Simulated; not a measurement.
# C5H9O at 3 levels of theory: results, times and hardware

C5H9O (SMILES C[CH+]C=COC) has 15 atoms, and is taken here with a charge of +1 and with spin multiplicity 1. A run at the CCSD(T)/def2-SVP level (129 basis functions) needed 21 s, on 2 threads of an Intel Xeon.

Neighbour distances: C–O 1.28 to 1.45 Å, C–C 1.37 to 1.47 Å, C–H 1.09 to 1.11 Å. Single points, run with an electronic-structure code. Each one ran with 2 threads of an Intel Xeon.

| Method | Basis | Energy (hartree) | Correlation energy (hartree) | Wall time | Notes |
| --- | --- | --- | --- | --- | --- |
| MP2 | def2-TZVPP (312 functions) | −270.31214 | −1.03375 | 15 s | 6 frozen orbitals |
| CCSD(T) | def2-SVP (129 functions) | −269.91016 | −0.93675 | 21 s | 6 frozen orbitals |

No cost ratio is given, since the runs differ in settings.

Another geometry was used too. Neighbour distances: C–O 1.28 to 1.42 Å, C–C 1.37 to 1.46 Å, C–H 1.08 to 1.09 Å. Single point, computed with an electronic-structure code. Settings: def2-SVP (129 functions); no search from other starts. r²SCAN-D4 took 4.0 s on 2 threads of an Intel Xeon. Result: energy −270.50736 hartree.

The CCSD(T)/def2-SVP run was launched with `dft run input.yaml --threads 2 --pin off --max-ram 4350MiB --events-out events.jsonl --progress --plain --runs-dir runs`.

Times are wall-clock times, each measured once on a shared host, where other jobs can slow it. The times of the program are those of a development build of December 2026. Unless noted, its times include a search for a lower state from other starts. The results hold for the settings shown, and need not be converged.
